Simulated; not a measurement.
# Timings for SnH3Cl: PBE and r²SCANh

SnH3Cl has 5 atoms, and is taken here as neutral and with spin multiplicity 1. A geometry optimisation at the r²SCANh/def2-SVP level (59 basis functions) needed 13 s, on 1 thread of an Intel Xeon 6975P-C (Granite Rapids). Every run below took under a minute.

Neighbour distances at the start: Sn–H 1.77 Å, Cl–H 1.33 Å. No bond of normal length joins SnH2 and HCl, which come within 2.94 Å. Geometry optimisation, run with an electronic-structure code. Settings: def2-SVP (59 functions); core potential. r²SCANh took 13 s on 1 thread of an Intel Xeon 6975P-C (Granite Rapids). Result: energy −676.14959 hartree, dipole 2.85 D.

Neighbour distances at the start: Sn–H 1.80 Å, Cl–H 1.34 Å. No bond of normal length joins SnH2 and HCl, which come within 2.94 Å. Geometry optimisation, run with an electronic-structure code. Settings: def2-SVP (59 functions); core potential. PBE took 6.6 s on 1 thread of an Intel Xeon Platinum 8488C (Sapphire Rapids). Result: energy −675.91476 hartree, dipole 2.93 D.

The r²SCANh run was launched with `dft run input.yaml --threads 1 --pin off --max-ram 2048MiB --backend cpu --events-out ev --progress --plain --runs-dir out`.

Times are wall-clock times, each measured once on a shared host, where other jobs can slow it. The program was a development build of December 2026, and later builds may differ in speed. Unless noted, its times include a search for a lower state from other starts. Results belong to these settings; their convergence is not shown here.
